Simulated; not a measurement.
# The cost of calculations on MgPd2Al

The system is a crystal of composition MgPd2Al. A relaxation of cell and atoms at the r²SCAN level (4 atoms, 14×14×14 k mesh) finished in 93 s, on 1 thread of an Arm Neoverse V2. Every run below took under five minutes.

Starting cell: 4 atoms, space group Fm-3m, edges of 4.414 Å, angles of 60°, 15.21 Å³ per atom. Relaxations of cell and atoms, computed with an electronic-structure code. Settings: a 14×14×14 k mesh; no spin polarisation.

| Method | Basis | Relaxed volume (Å³/atom) | Gap (eV) | Wall time | Hardware |
| --- | --- | --- | --- | --- | --- |
| PBE | PAW, 420 eV | 15.24 | none | 32 s | 1 thread, Arm Neoverse V1 |
| r²SCAN | PAW, 500 eV | 14.83 | none | 93 s | 1 thread, Arm Neoverse V2 |

No ratio is drawn from the two times, since the runs differ in hardware and settings.

The r²SCAN run was launched with `dft run input.yaml --threads 1 --pin off --max-ram 2560MiB --backend cpu --events-out ev --progress --plain --runs-dir out`.

Times are wall-clock times, each measured once on a host shared with other jobs, which makes it rough. The times of the program are those of a development build of December 2026. The results hold for the settings shown, and need not be converged.
